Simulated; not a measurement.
# How long does CCSD(T) take for ZnAlNH?

ZnAlNH (SMILES [Al][NH][Zn]) has 4 atoms, and is taken here as neutral and with spin multiplicity 2. A run at the CCSD(T)/def2-SVP level (68 basis functions) needed 17 s, on 1 thread of an Intel Xeon Platinum 8259CL (Cascade Lake). Every run below took under a minute.

Neighbour distances: Zn–N 1.89 Å, Al–N 1.78 Å, N–H 1.03 Å. Single points, run with an electronic-structure code. Settings: unrestricted. Hardware for each run: 1 thread of an Intel Xeon Platinum 8259CL (Cascade Lake).
- PBE0 (def2-TZVPD, 140 functions; also forces): 12 s; energy −2076.76406 hartree, dipole 1.27 D
- MP2 (def2-TZVPP, 151 functions; 11 frozen orbitals): 37 s; energy −2075.86219 hartree, correlation energy −1.08234 hartree
- CCSD(T) (def2-SVP, 68 functions; 11 frozen orbitals): 17 s; energy −2074.95633 hartree, correlation energy −0.57669 hartree

No ratio to PBE0/def2-TZVPD is drawn for MP2/def2-TZVPP or CCSD(T)/def2-SVP, since the runs differ in settings.

Another geometry was used too. Neighbour distances: Zn–N 2.12 Å, Al–N 1.74 Å, N–H 1.02 Å. Single point, run with an electronic-structure code. Settings: def2-SVP (68 functions); unrestricted; no search from other starts. r²SCAN-D4 took 4.5 s on 1 thread of an Intel Xeon Platinum 8259CL (Cascade Lake). Result: energy −2076.69261 hartree.

The CCSD(T)/def2-SVP run was launched with `dft run input.yaml --threads 1 --pin off --max-ram 2610MiB --events-out events.jsonl --progress --plain --runs-dir runs`.

Times are wall-clock times, each measured once on a shared host, where other jobs can slow it. The program was a development build of December 2026, and later builds may differ in speed. Unless noted, its times include a search for a lower state from other starts. The results hold for the settings shown, and need not be converged.
